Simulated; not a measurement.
# C2H7FSi2 at 2 levels of theory: results, times and hardware

C2H7FSi2 (SMILES F[SiH2]C=C[SiH3]) has 12 atoms, and is taken here as neutral and with spin multiplicity 3, which need not be its ground state. A run at the HSE06-D3(BJ)/x2c-TZVPPall level (275 basis functions) needed 4.4 s, on 4 threads of an AMD EPYC 9R45 (Zen 5). Every run below took under a minute.

Neighbour distances include: Si–F 1.60 Å, Si–C 1.85 to 1.86 Å, C–C 1.34 Å, Si–H 1.48 to 1.49 Å. Single point with forces, run with an electronic-structure code. Settings: x2c-TZVPPall (275 functions); unrestricted. HSE06-D3(BJ) took 4.4 s on 4 threads of an AMD EPYC 9R45 (Zen 5). Result: energy −760.10635 hartree, dipole 1.18 D.

Another geometry was used too. Neighbour distances include: Si–F 1.56 Å, Si–C 1.60 to 1.91 Å, C–C 1.40 Å, Si–H 1.35 to 1.74 Å. The geometry need not be a minimum. Single point, computed with an electronic-structure code. Settings: cc-pVTZ-DK (256 functions); unrestricted. r²SCANh-D3(BJ) took 15 s on 4 threads of an AMD EPYC 9R45 (Zen 5). Result: energy −760.33063 hartree.

The HSE06-D3(BJ)/x2c-TZVPPall run was launched with `dft run in.yaml --threads 4 --pin off --events-out ev --progress --plain --max-ram 10444MiB`.

Each time is the wall time of a single run on a host shared with other jobs, which makes it rough. The times of the program are those of a development build of December 2026. Unless noted, its times include a search for a lower state from other starts. Results belong to these settings; their convergence is not shown here.
